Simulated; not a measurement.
# AsBr3: results and run times by method

AsBr3 has 4 atoms, and is taken here with a charge of +1 and with spin multiplicity 2. A run at the CCSD(T)/cc-pVDZ level (108 basis functions) finished in 1.7 min, on 1 thread of an AMD EPYC 9R45 (Zen 5). Every run below took under five minutes.

Neighbour distances: As–Br 2.33 Å. Single points, run with an electronic-structure code. Settings: cc-pVDZ (108 functions); unrestricted. Hardware for each run: 1 thread of an AMD EPYC 9R45 (Zen 5).

| Method | Energy (hartree) | Correlation energy (hartree) | Wall time | Notes |
| --- | --- | --- | --- | --- |
| BLYP | −9958.10615 | – | 19 s |  |
| PBE | −9956.48453 | – | 18 s |  |
| r²SCAN | −9957.90878 | – | 36 s |  |
| HF | −9951.05560 | – | 22 s |  |
| B3LYP | −9958.08203 | – | 27 s |  |
| CAM-B3LYP | −9958.44212 | – | 20 s |  |
| PBE0 | −9956.79516 | – | 25 s |  |
| B2PLYP | −9956.25755 | – | 22 s | 36 frozen orbitals |
| MP2 | −9951.54579 | −0.49019 | 22 s | 36 frozen orbitals |
| RPA@PBE | −9951.79626 | −0.81017 | 30 s | 36 frozen orbitals |
| CCSD(T) | −9951.59715 | −0.54155 | 1.7 min | 36 frozen orbitals |

No ratio to PBE is drawn for the higher levels, because of different settings or searches for a lower state. MP2 gives 91 % of the correlation energy of CCSD(T).

The CCSD(T) run was launched with `dft run in.yaml --threads 1 --pin off --max-ram 3480MiB --events-out events.jsonl --progress --plain --runs-dir runs`.

Each time is the wall time of a single run on a shared host, where other jobs can slow it. The program was a development build of December 2026, and later builds may differ in speed. Unless noted, its times include a search for a lower state from other starts. Results belong to these settings; their convergence is not shown here.
